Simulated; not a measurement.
# InSiAsH5: results and run times by method

InSiAsH5 has 8 atoms, and is taken here as neutral and with spin multiplicity 2. A run at the r²SCAN-D4/def2-SVP level (101 basis functions) needed 6.0 s, on 2 threads of an Arm Neoverse V2. Every run below took under ten seconds.

Neighbour distances: In–Si 3.13 Å, Si–As 2.34 Å, As–H 1.52 to 1.53 Å, Si–H 1.48 to 1.49 Å. No bond of normal length joins InSiAsH4 and H, which come within 2.19 Å. Single points, computed with an electronic-structure code. Settings: unrestricted. Hardware for each run: 2 threads of an Arm Neoverse V2.

| Method | Basis | Energy (hartree) | Wall time | Notes |
| --- | --- | --- | --- | --- |
| r²SCAN-D4 | def2-SVP (101 functions) | −2718.09791 | 6.0 s | no search from other starts; core potential |
| HF | STO-3G (59 functions) | −8180.50227 | 4.2 s |  |

No cost ratio is given, since the runs differ in settings. ⟨S²⟩ of the unrestricted determinant reaches 0.92, against 0.75 for a pure spin state.

The r²SCAN-D4/def2-SVP run was launched with `dft run input.yaml --threads 2 --pin off --max-ram 4350MiB --events-out events.jsonl --progress --plain --runs-dir runs`.

Times are wall-clock times, each measured once on a host shared with other jobs, which makes it rough. The program was a development build of December 2026, and later builds may differ in speed. Unless noted, its times include a search for a lower state from other starts. Results belong to these settings; their convergence is not shown here.
